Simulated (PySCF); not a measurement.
# C8H10N2Si: results and run times by method

C8H10N2Si (SMILES [SiH3]Cc1cn2ccccc2n1) has 21 atoms, and is taken here as neutral and with spin multiplicity 1. An NMR calculation at the PBE0/pcSseg-1 level (244 basis functions) needed 59 s in PySCF, on 1 thread of an Arm Neoverse V2.

Neighbour distances include: Si–C 1.90 Å, C–N 1.32 to 1.40 Å, C–C 1.37 to 1.49 Å, Si–H 1.49 to 1.50 Å. NMR calculations, computed with PySCF 2.14.0 (with in-house routines). Settings: density fitting. Each run used 1 thread of an Arm Neoverse V2.

| Method | Basis | Mean C shielding (ppm) | Mean H shielding (ppm) | HOMO–LUMO gap (eV) | Wall time | Notes |
| --- | --- | --- | --- | --- | --- | --- |
| PBE0 | pcSseg-1 (244 functions) | 69.2 | 25.84 | 5.13 | 59 s | continuum solvent, cyclohexane |
| WP04 | pcSseg-2 (543 functions) | 52.7 | 26.52 | 4.16 | 4.6 min |  |

No ratio is drawn from the two times, since the runs differ in settings.

Times are wall-clock times, each measured once on a host shared with other jobs, which makes it rough. The results hold for the settings shown, and need not be converged.
